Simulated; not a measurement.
CHAuOS: results and run times by method

CHAuOS has 5 atoms, and is taken here with a charge of +1 and with spin multiplicity 2. A run at the PBE0-D4/def2-TZVP level (145 basis functions) took 2.5 s, on 4 threads of an Arm Neoverse V2, building on an earlier run. Every run below took under ten seconds.

Neighbour distances: Au–S 2.27 Å, Au–C 1.91 Å, C–O 1.15 Å, S–H 1.36 Å. Single points, run with an electronic-structure code. Settings: def2-TZVP (145 functions); unrestricted; no search from other starts; core potential; started from an earlier run. Each run used 4 threads of an Arm Neoverse V2.

Method     Energy (hartree)  Wall time
PBE-D4     −647.40856        1.9 s
r²SCAN-D4  −647.63076        4.2 s
PBE0-D4    −647.38410        2.5 s

No ratio to PBE-D4 is drawn for r²SCAN-D4 or PBE0-D4, because of a start from an earlier run.

The PBE0-D4 run was launched with:
    dft run in.yaml --threads 4 --pin off --events-out ev --progress --plain --max-ram 3916MiB

Each time is the wall time of a single run on a host shared with other jobs, which makes it rough. The program was a development build of December 2026, and later builds may differ in speed. The results hold for the settings shown, and need not be converged.
